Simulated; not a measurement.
# The cost of calculations on Tl3H4

Tl3H4 has 7 atoms, and is taken here as neutral and with spin multiplicity 2. A run at the CCSD(T)/def2-SVP level (98 basis functions) finished in 22 s, on 4 threads of an Arm Neoverse V2, building on an earlier run. Every run below took under a minute.

Neighbour distances: Tl–Tl 3.25 Å, Tl–H 2.06 to 2.14 Å. Single points, computed with an electronic-structure code. Settings: unrestricted; core potential. Each run used 4 threads of an Arm Neoverse V2.

| Method | Basis | Energy (hartree) | Correlation energy (hartree) | Dipole (D) | Wall time | Notes |
| --- | --- | --- | --- | --- | --- | --- |
| PBE-D4 | def2-TZVP (174 functions) | −520.02044 | – | 1.68 | 3.1 s | no search from other starts; started from an earlier run; also forces |
| B97M-V | def2-TZVP (174 functions) | −519.91155 | – | – | 11 s | no search from other starts; started from an earlier run |
| r²SCAN-D4 | def2-TZVP (174 functions) | −520.15081 | – | – | 6.5 s | no search from other starts; started from an earlier run |
| HF | def2-SVP (98 functions) | −516.76291 | – | 1.48 | 3.6 s | density fitting; also forces |
| LC-ωPBE | def2-TZVP (174 functions) | −519.95883 | – | – | 3.9 s | no search from other starts; started from an earlier run |
| PBE0-D4 | def2-TZVP (174 functions) | −519.90271 | – | – | 4.8 s | no search from other starts; started from an earlier run |
| ωB97X-V | def2-TZVP (174 functions) | −519.79486 | – | – | 11 s | no search from other starts; started from an earlier run |
| MP2 | def2-TZVP (174 functions) | −517.93565 | −1.15803 | – | 3.8 s | 12 frozen orbitals; no search from other starts; started from an earlier run |
| CCSD(T) | def2-SVP (98 functions) | −517.10526 | −0.34229 | – | 22 s | 12 frozen orbitals; no search from other starts; started from an earlier run |

No ratio to PBE-D4/def2-TZVP is drawn for the higher levels, since the runs differ in settings.

The CCSD(T)/def2-SVP run was launched with `dft run in.yaml --threads 4 --pin off --events-out ev --progress --plain --max-ram 4787MiB`.

Each time is the wall time of a single run on a host shared with other jobs, which makes it rough. The times of the program are those of a development build of December 2026. Unless noted, its times include a search for a lower state from other starts. Results belong to these settings; their convergence is not shown here.
